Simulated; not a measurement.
CH6AlClGe: results and run times by method

CH6AlClGe has 10 atoms, and is taken here as neutral and with spin multiplicity 1. A run at the CCSD(T)/def2-SVP level (112 basis functions) finished in 6.3 s, on 2 threads of an Intel Xeon 6975P-C (Granite Rapids). Every run below took under ten seconds.

Neighbour distances include: Al–Ge 2.66 Å, Ge–C 2.01 Å, Al–Cl 2.12 Å, Ge–H 1.74 Å. Single points, run with an electronic-structure code. Each run used 2 threads of an Intel Xeon 6975P-C (Granite Rapids).

Method   Basis                       Energy (hartree)  Correlation energy (hartree)  Wall time  Notes
MP2      def2-TZVPP (247 functions)  −2818.94649       −0.71280                      4.5 s      20 frozen orbitals
CCSD(T)  def2-SVP (112 functions)    −2818.32698       −0.64507                      6.3 s      20 frozen orbitals

No ratio is drawn from the two times, since the runs differ in settings.

The CCSD(T)/def2-SVP run was launched with:
    dft run input.yaml --threads 2 --pin off --max-ram 4350MiB --events-out events.jsonl --progress --plain --runs-dir runs

Times are wall-clock times, each measured once on a shared host, where other jobs can slow it. The program was a development build of December 2026, and later builds may differ in speed. Unless noted, its times include a search for a lower state from other starts. The results hold for the settings shown, and need not be converged.
